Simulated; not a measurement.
# The cost of calculations on C4H2ClN3

C4H2ClN3 (SMILES N#Cn1ccc(Cl)n1) has 10 atoms, and is taken here as neutral and with spin multiplicity 1. A run at the r²SCAN-D4/def2-SVP level (126 basis functions) finished in 3.6 s, on 2 threads of an Arm Neoverse V1. Every run below took under ten seconds.

Neighbour distances include: C–Cl 1.69 Å, N–N 1.35 Å, C–N 1.14 to 1.37 Å, C–C 1.36 to 1.42 Å. Single points, run with an electronic-structure code. Hardware for each run: 2 threads of an Arm Neoverse V1.
- r²SCAN-D4 (def2-SVP, 126 functions; no search from other starts): 3.6 s; energy −777.43065 hartree, HOMO–LUMO gap 4.89 eV
- HF (STO-3G, 46 functions): 0.30 s; energy −766.49531 hartree

No ratio is drawn from the two times, since the runs differ in settings.

The r²SCAN-D4/def2-SVP run was launched with `dft run input.yaml --threads 2 --pin off --max-ram 5220MiB --events-out events.jsonl --progress --plain --runs-dir runs`.

Each time is the wall time of a single run on a host shared with other jobs, which makes it rough. The times of the program are those of a development build of December 2026. Unless noted, its times include a search for a lower state from other starts. The results hold for the settings shown, and need not be converged.
